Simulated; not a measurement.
# Ge3Sb2: results and run times by method

Ge3Sb2 has 5 atoms, and is taken here with a charge of −1 and with spin multiplicity 2. A run at the RPA@PBE/def2-TZVPD level (274 basis functions) finished in 28 s, on 4 threads of an Arm Neoverse V1, building on an earlier run. Every run below took under a minute.

Neighbour distances: Sb–Sb 2.97 Å, Ge–Sb 2.56 to 2.99 Å, Ge–Ge 2.39 Å. Single points, run with an electronic-structure code. Settings: unrestricted; no search from other starts. Each one ran with 4 threads of an Arm Neoverse V1.

| Method | Basis | Energy (hartree) | Correlation energy (hartree) | Wall time | Notes |
| --- | --- | --- | --- | --- | --- |
| PBE-D4 | def2-TZVPD (274 functions) | −6710.78338 | – | 13 s | core potential; started from an earlier run; also forces |
| B97M-V | def2-TZVPD (274 functions) | −6710.49443 | – | 43 s | core potential; started from an earlier run |
| r²SCAN-D4 | def2-TZVPD (274 functions) | −6711.86649 | – | 30 s | core potential; started from an earlier run |
| HF | STO-3G (108 functions) | −18657.93584 | – | 5.5 s |  |
| BHLYP-D4 | def2-TZVPD (274 functions) | −6711.50408 | – | 38 s | core potential; started from an earlier run |
| PBE0-D4 | def2-TZVPD (274 functions) | −6710.94052 | – | 33 s | core potential; started from an earlier run |
| B2PLYP | def2-TZVPD (274 functions) | −6710.18067 | – | 47 s | 35 frozen orbitals; core potential; started from an earlier run |
| MP2 | def2-TZVPD (274 functions) | −6706.14256 | −1.40076 | 32 s | 35 frozen orbitals; core potential; started from an earlier run |
| RPA@PBE | def2-TZVPD (274 functions) | −6706.61232 | −1.98546 | 28 s | 35 frozen orbitals; core potential; started from an earlier run |

No ratio to PBE-D4/def2-TZVPD is drawn for the higher levels, since the runs differ in settings. The highest filled level lies above zero in at least one run, where the extra charge is then held only by the finite basis. ⟨S²⟩ of the unrestricted determinant reaches 1.76, against 0.75 for a pure spin state.

The RPA@PBE/def2-TZVPD run was launched with `dft run in.yaml --threads 4 --pin off --events-out ev --progress --plain --max-ram 4787MiB`.

Times are wall-clock times, each measured once on a shared host, where other jobs can slow it. The program was a development build of December 2026, and later builds may differ in speed. Results belong to these settings; their convergence is not shown here.
